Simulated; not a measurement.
Timings for SiH6F2: PBE, CCSD(T) and more

SiH6F2 has 9 atoms, and is taken here as neutral and with spin multiplicity 1. A run at the CCSD(T)/def2-TZVPP level (188 basis functions) took 36 s, on 2 threads of an Intel Xeon Platinum 8259CL (Cascade Lake).

Neighbour distances: Si–F 1.62 Å, Si–H 1.48 Å, F–H 0.93 Å, H–H 0.75 Å. No bond of normal length joins SiH3F, H2 and HF, which come within 1.78 Å. Single points, computed with an electronic-structure code. Each run used 2 threads of an Intel Xeon Platinum 8259CL (Cascade Lake).

Method     Basis                       Energy (hartree)  Correlation energy (hartree)  HOMO–LUMO gap (eV)  Wall time  Notes
BLYP-D4    def2-TZVPP (188 functions)  −492.89250        –                             –                   1.5 s
PBE-D4     def2-TZVPP (188 functions)  −492.55768        –                             –                   1.5 s
B97M-V     def2-TZVPP (188 functions)  −492.76161        –                             –                   6.0 s
r²SCAN-D4  def2-TZVPP (188 functions)  −492.79880        –                             –                   2.5 s
HF         STO-3G (25 functions)       −485.08391        –                             –                   0.15 s
B3LYP-D4   def2-TZVPP (188 functions)  −492.95591        –                             –                   2.1 s
PBE0-D4    def2-TZVPP (188 functions)  −492.59250        –                             9.62                2.1 s
ωB97M-V    def2-TZVPP (188 functions)  −492.81788        –                             –                   6.0 s
B2PLYP     def2-TZVPP (188 functions)  −492.68478        –                             –                   3.6 s      7 frozen orbitals
MP2        def2-QZVPP (364 functions)  −492.20527        −0.74985                      –                   13 s       7 frozen orbitals
RPA@PBE    def2-TZVPP (188 functions)  −492.51809        −1.12410                      –                   3.4 s      7 frozen orbitals
CCSD(T)    def2-TZVPP (188 functions)  −492.17220        −0.73648                      –                   36 s       7 frozen orbitals

At the same numerical settings on the same kind of machine, B2PLYP/def2-TZVPP took about 2.4 times as long as PBE-D4/def2-TZVPP, RPA@PBE/def2-TZVPP about 2.3 times and CCSD(T)/def2-TZVPP about 24 times. No ratio to PBE-D4/def2-TZVPP is drawn for MP2/def2-QZVPP, since the runs differ in settings.

The CCSD(T)/def2-TZVPP run was launched with:
    dft run in.yaml --threads 2 --pin off --events-out ev --progress --plain --max-ram 4352MiB

Each time is the wall time of a single run on a shared host, where other jobs can slow it. The program was a development build of December 2026, and later builds may differ in speed. Unless noted, its times include a search for a lower state from other starts. The results hold for the settings shown, and need not be converged.
